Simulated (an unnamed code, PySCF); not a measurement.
# What CCSD(T) cost for C4H10Se

C4H10Se (SMILES CC(C)(C)[SeH]) has 15 atoms, and is taken here as neutral and with spin multiplicity 1. A run at the CCSD(T)/def2-SVP level (138 basis functions) needed 17 s in the unnamed code, on 4 threads of an Arm Neoverse V2.

Neighbour distances: C–Se 2.03 Å, C–C 1.52 Å, Se–H 1.45 Å, C–H 1.09 Å. TDDFT calculations with polarisability, run with PySCF 2.14.0 (with in-house routines). Settings: density fitting. Hardware for each run: 1 thread of an Intel Xeon Platinum 8488C (Sapphire Rapids).

| Method | Basis | Lowest singlet excitation (eV) | HOMO–LUMO gap (eV) | Notes |
| --- | --- | --- | --- | --- |
| PBE | pcseg-1 (133 functions) | 4.72 | 4.52 | 3 singlets and 5 triplets; continuum solvent, chloroform |
| PBE0 | def2-SVPD (201 functions) | 4.68 | 6.27 | 6 singlets and 2 triplets; also fields on a grid |

Another geometry was used too. Neighbour distances: C–Se 2.02 Å, C–C 1.53 Å, Se–H 1.49 Å, C–H 1.11 Å. Single points, computed with the unnamed code. Each one ran with 4 threads of an Arm Neoverse V2.

| Method | Basis | Energy (hartree) | Correlation energy (hartree) | Wall time | Notes |
| --- | --- | --- | --- | --- | --- |
| MP2 | def2-TZVPP (312 functions) | −2558.18712 | −0.99490 | 5.7 s | 13 frozen orbitals |
| CCSD(T) | def2-SVP (138 functions) | −2557.64102 | −0.91505 | 17 s | 13 frozen orbitals |

No ratio is drawn from the two times, since the runs differ in settings.

Neighbour distances: C–Se 2.03 Å, C–C 1.52 Å, Se–H 1.45 Å, C–H 1.09 Å. Single point, run with the unnamed code. Settings: def2-SVP (138 functions); no search from other starts. r²SCAN-D4 took 1.6 s on 4 threads of an Arm Neoverse V2. Result: energy −2559.48708 hartree.

The CCSD(T)/def2-SVP run was launched with `dft run input.yaml --threads 4 --pin off --max-ram 7830MiB --events-out events.jsonl --progress --plain --runs-dir runs`.

Each time is the wall time of a single run on a host shared with other jobs, which makes it rough. The times of the unnamed code are those of a development build of December 2026. Unless noted, its times include a search for a lower state from other starts. The results hold for the settings shown, and need not be converged.
